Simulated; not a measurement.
# The cost of calculations on CH5GaO2

CH5GaO2 (SMILES C[O][GaH][OH]) has 9 atoms, and is taken here as neutral and with spin multiplicity 3, which need not be its ground state. A run at the B3LYP5/cc-pVTZ-DK level (203 basis functions) took 30 s, on 2 threads of an AMD EPYC 7R13 (Zen 3).

Neighbour distances include: Ga–O 1.71 to 1.74 Å, C–O 1.41 Å, Ga–H 1.51 Å, O–H 0.96 Å. Single point, run with an electronic-structure code. Settings: def2-SVP (99 functions); unrestricted; no search from other starts. r²SCAN-D4 took 3.3 s on 2 threads of an Intel Xeon 6975P-C (Granite Rapids). Result: energy −2115.73340 hartree.

Another geometry was used too. Neighbour distances include: Ga–O 1.75 to 1.81 Å, C–O 1.19 Å, Ga–H 1.76 Å, O–H 1.17 Å. The geometry need not be a minimum. Single point, run with an electronic-structure code. Settings: cc-pVTZ-DK (203 functions); restricted open-shell. B3LYP5 took 30 s on 2 threads of an AMD EPYC 7R13 (Zen 3). Result: energy −2135.21891 hartree.

The B3LYP5/cc-pVTZ-DK run was launched with `dft run in.yaml --threads 2 --pin off --events-out ev --progress --plain --max-ram 32768MiB --backend cpu`.

Times are wall-clock times, each measured once on a host shared with other jobs, which makes it rough. The program was a development build of December 2026, and later builds may differ in speed. Unless noted, its times include a search for a lower state from other starts. The results hold for the settings shown, and need not be converged.
